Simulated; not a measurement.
# BNH5O2F: results and run times by method

BNH5O2F has 10 atoms, and is taken here as neutral and with spin multiplicity 1. A geometry optimisation at the B3LYP-D4/def2-mTZVP level (120 basis functions) needed 32 s, on 4 threads of an Intel Xeon 6975P-C (Granite Rapids). Every run below took under a minute.

Neighbour distances at the start include: B–F 1.34 Å, B–O 1.36 Å, B–N 1.41 Å, O–H 0.97 to 0.98 Å. No bond of normal length joins BNH3OF and H2O, which come within 2.13 Å. Geometry optimisation, computed with an electronic-structure code. Settings: def2-mTZVP (120 functions). B3LYP-D4 took 32 s on 4 threads of an Intel Xeon 6975P-C (Granite Rapids). Result: energy −333.21289 hartree, dipole 2.12 D.

Neighbour distances at the start include: B–F 1.35 Å, B–O 1.37 Å, B–N 1.43 Å, O–H 0.97 to 0.99 Å. No bond of normal length joins BNH3OF and H2O, which come within 2.12 Å. Geometry optimisation, run with an electronic-structure code. Settings: def2-SVP (95 functions). revPBE-D4 took 15 s on 2 threads of an Arm Neoverse V2. Result: energy −332.71604 hartree, dipole 2.26 D.

The B3LYP-D4/def2-mTZVP run was launched with `dft run input.yaml --threads 4 --pin off --max-ram 5120MiB --backend cpu --events-out ev --progress --plain --runs-dir out`.

Each time is the wall time of a single run on a host shared with other jobs, which makes it rough. The program was a development build of December 2026, and later builds may differ in speed. Unless noted, its times include a search for a lower state from other starts. Results belong to these settings; their convergence is not shown here.
